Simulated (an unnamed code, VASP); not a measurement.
# The cost of calculations on RePb

The system is a crystal of composition RePb. A relaxation of cell and atoms at the r²SCAN level (2 atoms, 6×6×6 k mesh) needed 11 min in VASP, with 1 MPI rank on an Intel Xeon Platinum 8375C (Ice Lake).

Starting cell: 2 atoms, space group Pm-3m, edges of 2.987 Å, angles of 90°, 13.33 Å³ per atom. Relaxation of cell and atoms, run with the unnamed code. Settings: plane waves to 420 eV with PAW; a 6×6×6 k mesh; no spin polarisation; PBEsol. Result: relaxed volume 18.40 Å³/atom, no gap.

Starting cell: 2 atoms, space group Pm-3m, edges of 3.007 Å, angles of 90°, 13.59 Å³ per atom. Relaxation of cell and atoms, run with VASP 6.6.1. Settings: plane waves to 660 eV with PAW (Pb_d, Re); a 6×6×6 k mesh; no spin polarisation. r²SCAN took 11 min with 1 MPI rank on an Intel Xeon Platinum 8375C (Ice Lake). Result: relaxed volume 18.69 Å³/atom, no gap.

The time of r²SCAN includes a first relaxation with PBE, which took 59 s.

Each step of the r²SCAN run was launched with `mpirun -np 1 vasp_std > vasp.out`.

Times are wall-clock times, each measured once on a shared host, where other jobs can slow it. The results hold for the settings shown, and need not be converged.
